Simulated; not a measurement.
The cost of calculations on SiHS

SiHS has 3 atoms, and is taken here as neutral and with spin multiplicity 6, which need not be its ground state. A run at the CCSDT(Q)/cc-pVTZ level (82 basis functions) needed 12 s, on one NVIDIA H100 GPU and 2 threads of an AMD EPYC 7R13 (Zen 3). Every run below took under a minute.

Neighbour distances: Si–S 2.17 Å, Si–H 1.50 Å. Single points, computed with an electronic-structure code. Settings: unrestricted.

Method    Basis                       Energy (hartree)  Correlation energy (hartree)  Dipole (D)  Wall time  Hardware                                            Notes
PBE       cc-pVTZ (82 functions)      −687.65856        –                             –           4.5 s      1 thread, AMD EPYC 7R13 (Zen 3)
B97M-V    cc-pVTZ (82 functions)      −687.79452        –                             –           19 s       1 thread, AMD EPYC 7R13 (Zen 3)
r²SCAN    cc-pVTZ (82 functions)      −687.92840        –                             3.05        6.0 s      1 thread, AMD EPYC 7R13 (Zen 3)                     also forces
HF        cc-pVTZ (82 functions)      −686.80844        –                             –           1.6 s      1 thread, AMD EPYC 7R13 (Zen 3)
B3LYP     cc-pVTZ (82 functions)      −688.00788        –                             –           2.1 s      1 thread, AMD EPYC 7R13 (Zen 3)
PBE0      cc-pVTZ (82 functions)      −687.71995        –                             3.07        2.6 s      1 thread, AMD EPYC 7R13 (Zen 3)                     also forces
ωB97M-V   cc-pVTZ (82 functions)      −687.91821        –                             3.23        9.0 s      1 thread, AMD EPYC 7R13 (Zen 3)                     also forces
B2PLYP    cc-pVTZ (82 functions)      −687.72295        –                             –           3.6 s      1 thread, AMD EPYC 7R13 (Zen 3)                     10 frozen orbitals
RPA@PBE   cc-pVTZ (82 functions)      −687.19832        −0.41657                      –           6.5 s      1 thread, AMD EPYC 7R13 (Zen 3)                     10 frozen orbitals
CCSD(T)   cc-pVTZ (82 functions)      −687.05505        −0.24658                      –           23 s       1 thread, AMD EPYC 7R13 (Zen 3)                     10 frozen orbitals; also forces
CCSD(T)   def2-QZVPP (170 functions)  −687.08549        −0.26478                      –           23 s       4 threads, Arm Neoverse V2                          10 frozen orbitals
CCSDT(Q)  cc-pVTZ (82 functions)      −687.05718        −0.24871                      –           12 s       1 × NVIDIA H100 + 2 threads, AMD EPYC 7R13 (Zen 3)  10 frozen orbitals

No ratio to PBE/cc-pVTZ is drawn for the higher levels, because of different hardware or settings or searches for a lower state. CCSDT(Q)/cc-pVTZ lies 2.13 millihartree below CCSD(T)/cc-pVTZ.

The CCSDT(Q)/cc-pVTZ run was launched with:
    dft run in.yaml --threads 2 --pin off --events-out ev --progress --plain --max-ram 24576MiB --backend cuda --devices 0, --max-vram 18GiB

Times are wall-clock times, each measured once on a host shared with other jobs, which makes it rough. Other jobs may have used the GPU too. The program was a development build of December 2026, and later builds may differ in speed. Unless noted, its times include a search for a lower state from other starts. The results hold for the settings shown, and need not be converged.
